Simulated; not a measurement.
# How long does CCSD(T) take for C3H6N2?

C3H6N2 has 11 atoms, and is taken here as neutral and with spin multiplicity 1. A run at the CCSD(T)/def2-TZVPP level (239 basis functions) needed 2.1 min, on 4 threads of an Arm Neoverse V2.

Neighbour distances: C–N 1.29 to 1.48 Å, C–C 1.89 Å, C–H 1.09 to 1.10 Å. Single points, computed with an electronic-structure code. Hardware for each run: 4 threads of an Arm Neoverse V2.

| Method | Basis | Energy (hartree) | Correlation energy (hartree) | HOMO–LUMO gap (eV) | Dipole (D) | Wall time | Notes |
| --- | --- | --- | --- | --- | --- | --- | --- |
| PBE-D4 | def2-TZVPP (239 functions) | −227.17724 | – | 4.55 | 2.95 | 2.6 s | also forces |
| r²SCAN-D4 | def2-TZVPP (239 functions) | −227.32006 | – | 5.01 | 3.00 | 4.2 s | also forces |
| B3LYP-D4 | def2-TZVPP (239 functions) | −227.46721 | – | 6.36 | 2.98 | 3.7 s | also forces |
| PBE0-D4 | def2-TZVPP (239 functions) | −227.19070 | – | 6.86 | – | 2.2 s |  |
| ωB97X-V | def2-TZVPP (239 functions) | −227.38490 | – | 11.43 | – | 6.0 s |  |
| B2PLYP | def2-TZVPP (239 functions) | −227.25821 | – | – | – | 4.8 s | 5 frozen orbitals |
| MP2 | def2-QZVPP (465 functions) | −226.97999 | −0.96060 | – | – | 21 s | 5 frozen orbitals |
| CCSD(T) | def2-TZVPP (239 functions) | −226.98101 | −0.97214 | – | – | 2.1 min | 5 frozen orbitals |

On like hardware and at like settings, r²SCAN-D4/def2-TZVPP took about 1.6 times as long as PBE-D4/def2-TZVPP, and B3LYP-D4/def2-TZVPP about 1.5 times. No ratio to PBE-D4/def2-TZVPP is drawn for the other higher levels, since the runs differ in settings.

The CCSD(T)/def2-TZVPP run was launched with `dft run in.yaml --threads 4 --pin off --events-out ev --progress --plain --max-ram 10444MiB`.

Each time is the wall time of a single run on a host shared with other jobs, which makes it rough. The times of the program are those of a development build of December 2026. Unless noted, its times include a search for a lower state from other starts. The results hold for the settings shown, and need not be converged.
